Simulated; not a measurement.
# Zr31GaO64: results and run times by method

The system is a supercell of composition Zr31GaO64 with a charge of −1 per cell. A run at the HSE06 level (96 atoms, 1×1×1 shifted k mesh) took 33 s, on one NVIDIA GB200 GPU and 8 threads of an Arm Neoverse V2.

Cell: 96 atoms, edges of 10.256, 10.423 and 10.590 Å, angles of 90°, 99.6° and 90°, 11.63 Å³ per atom. Single point with forces, populations and analysis of states, computed with an electronic-structure code. Settings: plane waves to 420 eV with PAW; a 1×1×1 shifted k mesh; no spin polarisation; symmetry off. HSE06 took 33 s on one NVIDIA GB200 GPU and 8 threads of an Arm Neoverse V2. Result: gap 5.39 eV, largest force 0.295 eV/Å.

Starting cell: 96 atoms, edges of 10.256, 10.423 and 10.590 Å, angles of 90°, 99.6° and 90°, 11.63 Å³ per atom. Its atoms' positions may differ from those above. Relaxation of the atoms, computed with an electronic-structure code. Further output: populations. Settings: plane waves to 420 eV with PAW; a 1×1×1 shifted k mesh; no spin polarisation; symmetry off. PBEsol took 6.8 s on one NVIDIA GB200 GPU and 8 threads of an Arm Neoverse V2. Result: gap 3.75 eV.

The HSE06 run was launched with `dft run in.yaml --threads 8 --pin off --max-ram 118750MiB --runs-dir r --events-out ev --progress --plain --backend cuda --devices 0, --max-vram 170GiB`.

Each time is the wall time of a single run on a shared host, where other jobs can slow it. Other jobs may have used the GPU too. The times of the program are those of a development build of December 2026. Gaps lie between the cell's highest filled and lowest empty level on the k mesh. Results belong to these settings; their convergence is not shown here.
